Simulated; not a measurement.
# What PBEsol and r²SCAN cost for RbAsF6

The system is a periodic cell of composition RbAsF6. A relaxation of cell and atoms at the r²SCAN+rVV10 level (8 atoms, 6×6×4 k mesh) needed 3.2 min, on 4 threads of an Arm Neoverse V1. Every run below took under five minutes.

Starting cell: 8 atoms, space group P-1, edges of 5.543, 5.524 and 5.972 Å, angles of 62.9°, 90.3° and 61.6°, 17.16 Å³ per atom. Relaxation of cell and atoms, computed with an electronic-structure code. Settings: plane waves to 500 eV with PAW; a 6×6×4 k mesh; no spin polarisation. r²SCAN+rVV10 took 3.2 min on 4 threads of an Arm Neoverse V1. Result: relaxed volume 15.06 Å³/atom, gap 6.54 eV.

Starting cell: 8 atoms, space group P-1, edges of 5.222, 5.276 and 5.649 Å, angles of 63.6°, 89.8° and 61.8°, 14.82 Å³ per atom. Relaxation of cell and atoms, computed with an electronic-structure code. Settings: plane waves to 420 eV with PAW; a 6×6×4 k mesh; no spin polarisation. PBEsol took 3.3 min on 4 threads of an Arm Neoverse V1. Result: relaxed volume 17.16 Å³/atom, gap 5.58 eV.

The r²SCAN+rVV10 run was launched with `dft run input.yaml --threads 4 --pin off --max-ram 4608MiB --backend cpu --events-out ev --progress --plain --runs-dir out`.

Each time is the wall time of a single run on a shared host, where other jobs can slow it. The times of the program are those of a development build of December 2026. Gaps are read on the k mesh, which can miss the band edges. The results hold for the settings shown, and need not be converged.
